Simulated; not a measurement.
# Timings for HSOF: HF and r²SCAN

HSOF has 4 atoms, and is taken here as neutral and with spin multiplicity 1. A run at the r²SCAN-D4/def2-SVP level (51 basis functions) needed 1.9 s, on 1 thread of an Intel Xeon at 2.5 GHz (Skylake/Cascade Lake).

Neighbour distances: S–F 1.79 Å, O–F 1.41 Å, S–H 1.34 Å. Single points, computed with an electronic-structure code. Each run used 1 thread of an Intel Xeon at 2.5 GHz (Skylake/Cascade Lake).

| Method | Basis | Energy (hartree) | Wall time | Notes |
| --- | --- | --- | --- | --- |
| r²SCAN-D4 | def2-SVP (51 functions) | −573.20931 | 1.9 s | no search from other starts |
| HF | STO-3G (20 functions) | −565.41160 | 0.31 s |  |

No ratio is drawn from the two times, since the runs differ in settings.

The r²SCAN-D4/def2-SVP run was launched with `dft run input.yaml --threads 1 --pin off --max-ram 2610MiB --events-out events.jsonl --progress --plain --runs-dir runs`.

Each time is the wall time of a single run on a host shared with other jobs, which makes it rough. The times of the program are those of a development build of December 2026. Unless noted, its times include a search for a lower state from other starts. Results belong to these settings; their convergence is not shown here.
